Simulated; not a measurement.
CH8BNOSi at 11 levels of theory: results, times and hardware

CH8BNOSi (SMILES N[SiH2]CBO) has 13 atoms, and is taken here as neutral and with spin multiplicity 1. A run at the CCSD(T)/def2-TZVPP level (278 basis functions) finished in 4.0 min, on 4 threads of an Arm Neoverse V2. Every run below took under five minutes.

Neighbour distances include: Si–N 1.72 Å, Si–C 1.89 Å, B–O 1.36 Å, B–C 1.55 Å. Single points, computed with an electronic-structure code. Hardware for each run: 4 threads of an Arm Neoverse V2.

Method      Basis                       Energy (hartree)  Correlation energy (hartree)  HOMO–LUMO gap (eV)  Dipole (D)  Wall time  Notes
LDA         def2-TZVPP (278 functions)  −484.57461        –                             4.63                –           1.5 s
revPBE-D4   def2-TZVPP (278 functions)  −487.31765        –                             4.82                –           2.6 s
B97M-V      def2-TZVPP (278 functions)  −487.32646        –                             5.42                –           9.5 s
r²SCAN-D4   def2-TZVPP (278 functions)  −487.28370        –                             5.42                2.10        6.0 s      also forces
HSE06-D4    def2-TZVPP (278 functions)  −487.05359        –                             6.28                –           3.7 s
PBE0-D4     def2-TZVPP (278 functions)  −487.07167        –                             7.06                –           3.5 s
r²SCAN0-D4  def2-TZVPP (278 functions)  −487.25981        –                             7.49                –           6.0 s
PBE-QIDH    def2-TZVPP (278 functions)  −486.95588        –                             –                   –           7.0 s      9 frozen orbitals
MP2         def2-QZVPP (538 functions)  −486.58261        −0.91925                      –                   –           33 s       9 frozen orbitals
RPA@PBE     def2-TZVPP (278 functions)  −487.01803        −1.43001                      –                   –           7.0 s      9 frozen orbitals
CCSD(T)     def2-TZVPP (278 functions)  −486.58138        −0.93692                      –                   –           4.0 min    9 frozen orbitals

On like hardware and at like settings, PBE-QIDH/def2-TZVPP took about 4.7 times as long as LDA/def2-TZVPP, RPA@PBE/def2-TZVPP about 4.6 times and CCSD(T)/def2-TZVPP about 160 times. No ratio to LDA/def2-TZVPP is drawn for r²SCAN-D4/def2-TZVPP or MP2/def2-QZVPP, since the runs differ in settings.

The CCSD(T)/def2-TZVPP run was launched with:
    dft run in.yaml --threads 4 --pin off --events-out ev --progress --plain --max-ram 10444MiB

Each time is the wall time of a single run on a shared host, where other jobs can slow it. The times of the program are those of a development build of December 2026. Unless noted, its times include a search for a lower state from other starts. Results belong to these settings; their convergence is not shown here.
